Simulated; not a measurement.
# How long does HSE06 take for NaLa35O54?

The system is a supercell of composition NaLa35O54 with a charge of −2 per cell. A run at the HSE06 level (90 atoms, 1×1×1 k mesh) took 12 min, on 8 threads of an Intel Xeon at 2.5 GHz (Skylake/Cascade Lake), building on an earlier run.

Cell: 90 atoms, edges of 11.822, 11.822 and 12.376 Å, angles of 90°, 90° and 120°, 16.64 Å³ per atom. Single points with forces, computed with an electronic-structure code. Settings: a 1×1×1 k mesh; no spin polarisation.

| Method | Basis | Gap (eV) | Largest force (eV/Å) | Wall time | Hardware | Notes |
| --- | --- | --- | --- | --- | --- | --- |
| PBE | PAW (an earlier set), 420 eV | 3.84 | 0.005 | 19 s | 8 threads, Intel Xeon at 2.5 GHz (Skylake/Cascade Lake) | started from an earlier run |
| r²SCAN | PAW (an earlier set), 500 eV | 4.21 | 0.053 | 56 s | 8 threads, Intel Xeon at 2.5 GHz (Skylake/Cascade Lake) |  |
| HSE06 | PAW (an earlier set), 420 eV | 5.27 | 0.189 | 12 min | 8 threads, Intel Xeon at 2.5 GHz (Skylake/Cascade Lake) | started from an earlier run; also populations and analysis of states |
| HSE06 | PAW (an earlier set), 420 eV | 5.27 | 0.189 | 30 s | 1 × NVIDIA H100 + 4 threads, AMD EPYC 7R13 (Zen 3) | started from an earlier run; also populations and analysis of states |

No ratio to PBE is drawn for r²SCAN, HSE06 (CPU) or HSE06 (GPU), since the runs differ in hardware or settings. The gap is 1.43 eV wider with HSE06 (CPU) than with PBE.

The HSE06 (CPU) run was launched with `dft run input.yaml --threads 8 --pin off --max-ram 19783MiB --backend cpu --events-out ev --progress --plain --runs-dir out`.

Each time is the wall time of a single run on a host shared with other jobs, which makes it rough. Other jobs may have used the GPU too. The program was a development build of December 2026, and later builds may differ in speed. Gaps lie between the cell's highest filled and lowest empty level on the k mesh. Results belong to these settings; their convergence is not shown here.
